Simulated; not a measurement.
# C3H4BClN2 at 2 levels of theory: results, times and hardware

C3H4BClN2 (SMILES Bc1cn[nH]c1Cl) has 11 atoms, and is taken here as neutral and with spin multiplicity 1. A run at the r²SCAN-D4/def2-SVP level (122 basis functions) needed 2.4 s, on 2 threads of an Intel Xeon Platinum 8259CL (Cascade Lake). Every run below took under ten seconds.

Neighbour distances include: C–Cl 1.70 Å, N–N 1.34 Å, C–N 1.31 to 1.35 Å, C–C 1.40 to 1.42 Å. Single points, computed with an electronic-structure code. Hardware for each run: 2 threads of an Intel Xeon Platinum 8259CL (Cascade Lake).
- r²SCAN-D4 (def2-SVP, 122 functions; no search from other starts): 2.4 s; energy −710.74035 hartree, HOMO–LUMO gap 4.26 eV
- HF (STO-3G, 43 functions): 0.34 s; energy −700.92902 hartree

No cost ratio is given, since the runs differ in settings.

The r²SCAN-D4/def2-SVP run was launched with `dft run input.yaml --threads 2 --pin off --max-ram 5220MiB --events-out events.jsonl --progress --plain --runs-dir runs`.

Times are wall-clock times, each measured once on a host shared with other jobs, which makes it rough. The program was a development build of December 2026, and later builds may differ in speed. Unless noted, its times include a search for a lower state from other starts. Results belong to these settings; their convergence is not shown here.
